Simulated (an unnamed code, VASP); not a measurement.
# The cost of calculations on Zr2Se3S3

The system is a crystal of composition Zr2Se3S3. A relaxation of cell and atoms at the r²SCAN+rVV10 level (8 atoms, 6×6×2 k mesh) took 3.4 min in the unnamed code, on 4 threads of an Arm Neoverse V1.

Starting cell: 8 atoms, space group Pmmm, edges of 3.674, 3.678 and 11.151 Å, angles of 90°, 18.83 Å³ per atom. Relaxation of cell and atoms, run with the unnamed code. Settings: plane waves to 500 eV with PAW; a 6×6×2 k mesh; no spin polarisation. r²SCAN+rVV10 took 3.4 min on 4 threads of an Arm Neoverse V1. Result: relaxed volume 21.07 Å³/atom, no gap.

Another cell: 8 atoms, space group Pmmm, edges of 3.663, 5.535 and 7.375 Å, angles of 90°, 18.69 Å³ per atom. Single point with forces, stress and fields on a grid, computed with VASP 6.6.1. Settings: plane waves to 500 eV with PAW (S, Se, Zr_sv); a 4×4×2 k mesh; no spin polarisation; PBEsol with 1 MPI rank on an Intel Xeon. Result: no gap, pressure 0.2 GPa.

The r²SCAN+rVV10 run was launched with `dft run input.yaml --threads 4 --pin off --max-ram 4608MiB --backend cpu --events-out ev --progress --plain --runs-dir out`.

Times are wall-clock times, each measured once on a shared host, where other jobs can slow it. The unnamed code was a development build of December 2026, and later builds may differ in speed. The results hold for the settings shown, and need not be converged.
